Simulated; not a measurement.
How long does CCSD(T) take for ZrHSeClF2?

ZrHSeClF2 (SMILES [F][Zr]([F])([Cl])[SeH]) has 6 atoms, and is taken here as neutral and with spin multiplicity 1. A run at the CCSD(T)/def2-TZVPP level (222 basis functions) needed 5.1 min, on 4 threads of an Arm Neoverse V1. Every run below took under ten minutes.

Neighbour distances: Zr–Se 2.57 Å, Zr–Cl 2.34 Å, Zr–F 1.88 to 1.89 Å, Se–H 1.47 Å. Single points, run with an electronic-structure code. Settings: core potential. Each one ran with 4 threads of an Arm Neoverse V1.

Method        Basis                       Energy (hartree)  Correlation energy (hartree)  HOMO–LUMO gap (eV)  Dipole (D)  Wall time  Notes
BLYP-D4       def2-TZVPP (222 functions)  −3109.52229       –                             3.61                –           2.7 s
revPBE-D4     def2-TZVPP (222 functions)  −3109.21285       –                             3.69                –           2.4 s
B97M-V        def2-TZVPP (222 functions)  −3108.89545       –                             4.15                –           11 s
r²SCAN-D4     def2-TZVPP (222 functions)  −3109.42139       –                             4.10                0.61        7.0 s      also forces
CAM-B3LYP-D4  def2-TZVPP (222 functions)  −3109.57110       –                             7.98                –           4.6 s
HSE06-D4      def2-TZVPP (222 functions)  −3108.86331       –                             4.86                –           4.3 s
PBE0-D4       def2-TZVPP (222 functions)  −3108.87710       –                             5.63                –           3.7 s
PBE-QIDH      def2-TZVPP (222 functions)  −3108.39087       –                             –                   –           7.5 s      16 frozen orbitals
MP2           def2-QZVPP (384 functions)  −3107.55730       −1.73221                      –                   –           18 s       16 frozen orbitals
RPA@PBE       def2-TZVPP (222 functions)  −3107.63260       −1.97569                      –                   –           7.0 s      16 frozen orbitals
CCSD(T)       def2-TZVPP (222 functions)  −3107.12501       −1.37398                      –                   –           5.1 min    16 frozen orbitals

With matching settings and hardware, PBE-QIDH/def2-TZVPP took about 2.8 times as long as BLYP-D4/def2-TZVPP, RPA@PBE/def2-TZVPP about 2.6 times and CCSD(T)/def2-TZVPP about 110 times. No ratio to BLYP-D4/def2-TZVPP is drawn for r²SCAN-D4/def2-TZVPP or MP2/def2-QZVPP, since the runs differ in settings.

The CCSD(T)/def2-TZVPP run was launched with:
    dft run in.yaml --threads 4 --pin off --events-out ev --progress --plain --max-ram 10444MiB

Each time is the wall time of a single run on a shared host, where other jobs can slow it. The times of the program are those of a development build of December 2026. Unless noted, its times include a search for a lower state from other starts. Results belong to these settings; their convergence is not shown here.
